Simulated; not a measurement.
# What r²SCAN and CCSD(T) cost for C4H10Cl2Si

C4H10Cl2Si (SMILES CCC(C)[SiH](Cl)Cl) has 17 atoms, and is taken here as neutral and with spin multiplicity 1. A run at the CCSD(T)/def2-SVP level (160 basis functions) needed 44 s, on 4 threads of an Arm Neoverse V2. Every run below took under a minute.

Neighbour distances include: Si–Cl 2.08 Å, Si–C 1.89 Å, C–C 1.53 to 1.54 Å, Si–H 1.50 Å. Single points, run with an electronic-structure code. Hardware for each run: 4 threads of an Arm Neoverse V2.
- MP2 (def2-TZVPP, 390 functions; 19 frozen orbitals): 14 s; energy −1366.64301 hartree, correlation energy −1.20640 hartree
- CCSD(T) (def2-SVP, 160 functions; 19 frozen orbitals): 44 s; energy −1365.90653 hartree, correlation energy −1.05797 hartree

No cost ratio is given, since the runs differ in settings.

Another geometry was used too. Neighbour distances include: Si–Cl 2.02 to 2.03 Å, Si–C 1.92 Å, C–C 1.52 to 1.54 Å, Si–H 1.46 Å. Single point, computed with an electronic-structure code. Settings: def2-SVP (160 functions); no search from other starts. r²SCAN-D4 took 2.6 s on 4 threads of an Arm Neoverse V2. Result: energy −1367.77598 hartree.

The CCSD(T)/def2-SVP run was launched with `dft run input.yaml --threads 4 --pin off --max-ram 7830MiB --events-out events.jsonl --progress --plain --runs-dir runs`.

Each time is the wall time of a single run on a shared host, where other jobs can slow it. The times of the program are those of a development build of December 2026. Unless noted, its times include a search for a lower state from other starts. The results hold for the settings shown, and need not be converged.
